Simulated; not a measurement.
# In2P at 10 levels of theory: results, times and hardware

In2P has 3 atoms, and is taken here as neutral and with spin multiplicity 4, which need not be its ground state. A run at the CCSD(T)/def2-TZVPP level (142 basis functions) finished in 16 s, on 4 threads of an Arm Neoverse V1, building on an earlier run. Every run below took under a minute.

Neighbour distances: In–In 3.05 Å, In–P 2.50 Å. Single points, run with an electronic-structure code. Settings: unrestricted; no search from other starts; core potential; started from an earlier run. Each run used 4 threads of an Arm Neoverse V1.

| Method | Basis | Energy (hartree) | Correlation energy (hartree) | Wall time | Notes |
| --- | --- | --- | --- | --- | --- |
| PBE-D4 | def2-TZVP (137 functions) | −721.47486 | – | 1.8 s |  |
| B97M-V | def2-TZVP (137 functions) | −721.52186 | – | 7.0 s |  |
| r²SCAN-D4 | def2-TZVP (137 functions) | −721.73350 | – | 4.7 s |  |
| HSE06-D4 | def2-TZVP (137 functions) | −721.48338 | – | 2.9 s |  |
| PBE0-D4 | def2-TZVP (137 functions) | −721.49165 | – | 3.6 s |  |
| ωB97X-V | def2-TZVP (137 functions) | −721.49057 | – | 17 s |  |
| B2PLYP | def2-TZVP (137 functions) | −721.06385 | – | 5.5 s | 13 frozen orbitals |
| MP2 | def2-TZVP (137 functions) | −719.82621 | −0.65934 | 2.3 s | 13 frozen orbitals |
| RPA@PBE | def2-TZVP (137 functions) | −720.07152 | −0.95273 | 3.6 s | 13 frozen orbitals |
| CCSD(T) | def2-TZVPP (142 functions) | −719.85288 | −0.68599 | 16 s | 13 frozen orbitals |

No ratio to PBE-D4/def2-TZVP is drawn for the higher levels, because of different settings or a start from an earlier run.

The CCSD(T)/def2-TZVPP run was launched with `dft run in.yaml --threads 4 --pin off --events-out ev --progress --plain --max-ram 3916MiB`.

Times are wall-clock times, each measured once on a shared host, where other jobs can slow it. The program was a development build of December 2026, and later builds may differ in speed. Results belong to these settings; their convergence is not shown here.
